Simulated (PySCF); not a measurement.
# What KT3 and PBE0 cost for C2H2ClNO

C2H2ClNO (SMILES O=NC=CCl) has 7 atoms, and is taken here as neutral and with spin multiplicity 1. An NMR calculation at the PBE0/pcSseg-2 level (215 basis functions) took 34 s in PySCF, on 1 thread of an Arm Neoverse N1. Every run below took under a minute.

Neighbour distances include: C–Cl 1.70 Å, N–O 1.20 Å, C–N 1.43 Å, C–C 1.33 Å. NMR calculations, run with PySCF 2.14.0 (with in-house routines). Settings: pcSseg-2 (215 functions); density fitting. Each one ran with 1 thread of an Arm Neoverse N1.
- KT3: 37 s; mean C shielding 47.9 ppm, mean H shielding 23.61 ppm, HOMO–LUMO gap 1.22 eV
- B97-2: 27 s; mean C shielding 45.5 ppm, mean H shielding 23.15 ppm, HOMO–LUMO gap 3.28 eV
- PBE0 (also field gradients and a triplet excitation): 34 s; mean C shielding 44.9 ppm, mean H shielding 22.93 ppm, HOMO–LUMO gap 3.65 eV
- ωB97X-D: 34 s; mean C shielding 43.9 ppm, mean H shielding 22.97 ppm, HOMO–LUMO gap 7.45 eV

At the same numerical settings on the same kind of machine, ωB97X-D took about as long as KT3. No ratio to KT3 is drawn for PBE0, since the runs differ in settings.

Each time is the wall time of a single run on a host shared with other jobs, which makes it rough. Results belong to these settings; their convergence is not shown here.
